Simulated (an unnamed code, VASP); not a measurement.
# The cost of calculations on AuTe3

The system is a crystal of composition AuTe3. A run at the HSE06 level (4 atoms, 6×6×2 k mesh) finished in 38 s in the unnamed code, on 4 threads of an Arm Neoverse V2.

Cell: 4 atoms, space group P4/mmm, edges of 3.131, 3.131 and 12.704 Å, angles of 90°, 31.14 Å³ per atom. Single points with forces, stress and populations, computed with the unnamed code. Settings: plane waves to 420 eV with PAW; a 6×6×2 k mesh; no spin polarisation. Each run used 4 threads of an Arm Neoverse V2.

| Method | Gap (eV) | Pressure (GPa) | Largest force (eV/Å) | Wall time | Notes |
| --- | --- | --- | --- | --- | --- |
| PBE | none | 0.1 | 0.053 | 1.9 s | also fields on a grid |
| HSE06 | none | −1.7 | 0.262 | 38 s | also DOS |
| PBE0-D4 | none | −4.0 | 0.257 | 50 s | also DOS and fields on a grid |

No ratio to PBE is drawn for HSE06 or PBE0-D4, since the runs differ in settings.

Another cell: 4 atoms, space group P4/mmm, edges of 3.103, 3.103 and 12.939 Å, angles of 90°, 31.14 Å³ per atom. Single points with forces, stress and fields on a grid, computed with VASP 6.6.1. Settings: no spin polarisation. Each one ran with 1 MPI rank on an Intel Xeon.

| Method | Basis | k mesh | Gap (eV) | Pressure (GPa) | Largest force (eV/Å) |
| --- | --- | --- | --- | --- | --- |
| PBEsol | PAW (Au, Te), 500 eV | 12×12×4 | none | −1.6 | 0.013 |
| r²SCAN | PAW (Au, Te), 550 eV | 12×12×4 shifted | none | 0.2 | 0.011 |

The HSE06 run was launched with `dft run input.yaml --threads 4 --pin off --max-ram 8192MiB --backend cpu --events-out ev --progress --plain --runs-dir out`.

Each time is the wall time of a single run on a host shared with other jobs, which makes it rough. The times of the unnamed code are those of a development build of December 2026. The results hold for the settings shown, and need not be converged.
